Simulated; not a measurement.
# What HF and r²SCAN cost for CH5AlFSi

CH5AlFSi (SMILES [CH2][SiH+][AlH2-][F]) has 9 atoms, and is taken here as neutral and with spin multiplicity 2. A run at the r²SCAN-D4/def2-SVP level (89 basis functions) needed 3.6 s, on 2 threads of an Arm Neoverse V2. Every run below took under ten seconds.

Neighbour distances include: Al–Si 2.52 Å, Al–F 1.66 Å, Si–C 1.80 Å, Si–H 1.48 Å. Single points, run with an electronic-structure code. Settings: unrestricted. Each run used 2 threads of an Arm Neoverse V2.

| Method | Basis | Energy (hartree) | Wall time | Notes |
| --- | --- | --- | --- | --- |
| r²SCAN-D4 | def2-SVP (89 functions) | −672.42951 | 3.6 s | no search from other starts |
| HF | STO-3G (33 functions) | −662.88565 | 0.26 s |  |

No cost ratio is given, since the runs differ in settings.

The r²SCAN-D4/def2-SVP run was launched with `dft run input.yaml --threads 2 --pin off --max-ram 4350MiB --events-out events.jsonl --progress --plain --runs-dir runs`.

Each time is the wall time of a single run on a host shared with other jobs, which makes it rough. The program was a development build of December 2026, and later builds may differ in speed. Unless noted, its times include a search for a lower state from other starts. Results belong to these settings; their convergence is not shown here.
